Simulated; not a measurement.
# Timings for Sr4ZrTi3O12: PBEsol and HSE06

The system is a periodic cell of composition Sr4ZrTi3O12. A run at the HSE06 level (40 atoms, 1×1×1 shifted k mesh) took 29 s, on one NVIDIA H100 GPU and 2 threads of an AMD EPYC 7R13 (Zen 3).

Cell: 40 atoms, space group Cc, edges of 7.894 Å, angles of 90°, 12.30 Å³ per atom. Single point with forces, populations and analysis of states, run with an electronic-structure code. Settings: plane waves to 420 eV with PAW; a 1×1×1 shifted k mesh; no spin polarisation; symmetry off. HSE06 took 29 s on one NVIDIA H100 GPU and 2 threads of an AMD EPYC 7R13 (Zen 3). Result: gap 4.60 eV, largest force 0.203 eV/Å.

Starting cell: 40 atoms, edges of 7.873 Å, angles of 90°, 12.20 Å³ per atom. Relaxation of the atoms and part of the cell, run with an electronic-structure code. Further output: populations and fields on a grid. Settings: plane waves to 420 eV with PAW; a 1×1×1 shifted k mesh; no spin polarisation; symmetry off. PBEsol took 45 s on one NVIDIA H100 GPU and 2 threads of an AMD EPYC 7R13 (Zen 3). Result: relaxed volume 12.30 Å³/atom, gap 3.01 eV.

The HSE06 run was launched with `dft run in.yaml --threads 2 --pin off --max-ram 20900MiB --runs-dir r --events-out ev --progress --plain --backend cuda --devices 0, --max-vram 18GiB`.

Times are wall-clock times, each measured once on a shared host, where other jobs can slow it. Other jobs may have used the GPU too. The times of the program are those of a development build of December 2026. Gaps are read on the k mesh, which can miss the band edges. The 1×1×1 mesh is coarse, and a denser one would cost more. Results belong to these settings; their convergence is not shown here.
